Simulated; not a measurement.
# Timings for CH7N4: HF and r²SCAN

CH7N4 (SMILES NN[C](N)N) has 12 atoms, and is taken here as neutral and with spin multiplicity 2. A run at the r²SCAN-D4/def2-SVP level (105 basis functions) needed 2.3 s, on 2 threads of an Intel Xeon Platinum 8488C (Sapphire Rapids). Every run below took under ten seconds.

Neighbour distances: N–N 1.44 Å, C–N 1.41 to 1.42 Å, N–H 1.01 to 1.02 Å. Single points, computed with an electronic-structure code. Settings: unrestricted. Hardware for each run: 2 threads of an Intel Xeon Platinum 8488C (Sapphire Rapids).

| Method | Basis | Energy (hartree) | Wall time | Notes |
| --- | --- | --- | --- | --- |
| r²SCAN-D4 | def2-SVP (105 functions) | −260.88614 | 2.3 s | no search from other starts |
| HF | STO-3G (32 functions) | −256.32821 | 0.18 s |  |

No cost ratio is given, since the runs differ in settings.

The r²SCAN-D4/def2-SVP run was launched with `dft run input.yaml --threads 2 --pin off --max-ram 4350MiB --events-out events.jsonl --progress --plain --runs-dir runs`.

Each time is the wall time of a single run on a host shared with other jobs, which makes it rough. The times of the program are those of a development build of December 2026. Unless noted, its times include a search for a lower state from other starts. The results hold for the settings shown, and need not be converged.
